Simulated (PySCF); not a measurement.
Timings for C8H9FOSi: WP04 and PBE0

C8H9FOSi (SMILES C=Cc1cccc(F)c1O[SiH3]) has 20 atoms, and is taken here as neutral and with spin multiplicity 1. An NMR calculation at the PBE0/pcSseg-1 level (239 basis functions) took 38 s in PySCF, on 2 threads of an Intel Xeon Platinum 8488C (Sapphire Rapids).

Neighbour distances include: Si–O 1.69 Å, C–F 1.34 Å, C–O 1.34 Å, C–C 1.34 to 1.47 Å. NMR calculations, computed with PySCF 2.14.0 (with in-house routines). Settings: density fitting. Each run used 2 threads of an Intel Xeon Platinum 8488C (Sapphire Rapids).

Method  Basis                     Mean C shielding (ppm)  Mean H shielding (ppm)  HOMO–LUMO gap (eV)  Wall time  Notes
PBE0    pcSseg-1 (239 functions)  51.4                    25.01                   5.31                38 s       also field gradients
WP04    pcSseg-2 (529 functions)  34.5                    25.72                   4.38                2.5 min

No cost ratio is given, since the runs differ in settings.

Times are wall-clock times, each measured once on a shared host, where other jobs can slow it. Results belong to these settings; their convergence is not shown here.
